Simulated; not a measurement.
# How long does r²SCAN take for C4H4BFS?

C4H4BFS (SMILES FC1=CC=C(S)B1) has 11 atoms, and is taken here as neutral and with spin multiplicity 1. A run at the r²SCAN-D4/def2-SVP level (122 basis functions) took 7.5 s, on 2 threads of an AMD EPYC (Zen 3). Every run below took under ten seconds.

Neighbour distances include: C–S 1.75 Å, C–F 1.35 Å, C–C 1.34 to 1.47 Å, B–C 1.56 to 1.59 Å. Single points, run with an electronic-structure code. Each run used 2 threads of an AMD EPYC (Zen 3).

| Method | Basis | Energy (hartree) | HOMO–LUMO gap (eV) | Wall time | Notes |
| --- | --- | --- | --- | --- | --- |
| r²SCAN-D4 | def2-SVP (122 functions) | −677.12903 | 0.93 | 7.5 s | no search from other starts |
| HF | STO-3G (43 functions) | −667.45668 | – | 1.3 s |  |

No cost ratio is given, since the runs differ in settings.

The r²SCAN-D4/def2-SVP run was launched with `dft run input.yaml --threads 2 --pin off --max-ram 5220MiB --events-out events.jsonl --progress --plain --runs-dir runs`.

Each time is the wall time of a single run on a shared host, where other jobs can slow it. The times of the program are those of a development build of December 2026. Unless noted, its times include a search for a lower state from other starts. The results hold for the settings shown, and need not be converged.
